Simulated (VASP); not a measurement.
# LaH3 at 2 levels of theory: results, times and hardware

The system is a crystal of composition LaH3. A relaxation of cell and atoms at the r²SCAN+rVV10 level (4 atoms, 8×8×8 k mesh) took 4.3 min in VASP, with 1 MPI rank on an Intel Xeon 6975P-C (Granite Rapids). Every run below took under five minutes.

Starting cell: 4 atoms, space group Fm-3m, edges of 3.941 Å, angles of 60°, 10.82 Å³ per atom. Relaxations of cell and atoms, run with VASP 6.6.1. Settings: no spin polarisation.
- PBEsol (plane waves to 500 eV with PAW (H, La); 14×14×14 mesh): 2.8 min with 1 MPI rank on an Intel Xeon; relaxed volume 10.38 Å³/atom, no gap
- r²SCAN+rVV10 (plane waves to 600 eV with PAW (H, La); 8×8×8 mesh): 4.3 min with 1 MPI rank on an Intel Xeon 6975P-C (Granite Rapids); relaxed volume 10.70 Å³/atom, gap 0.10 eV

No cost ratio is given, since the runs differ in hardware and settings. A busy host probably lengthened the run of r²SCAN+rVV10.

The r²SCAN+rVV10 run was launched with `mpirun -np 1 vasp_std > vasp.out`.

Each time is the wall time of a single run on a host shared with other jobs, which makes it rough. Gaps are read on the k mesh, which can miss the band edges. The results hold for the settings shown, and need not be converged.
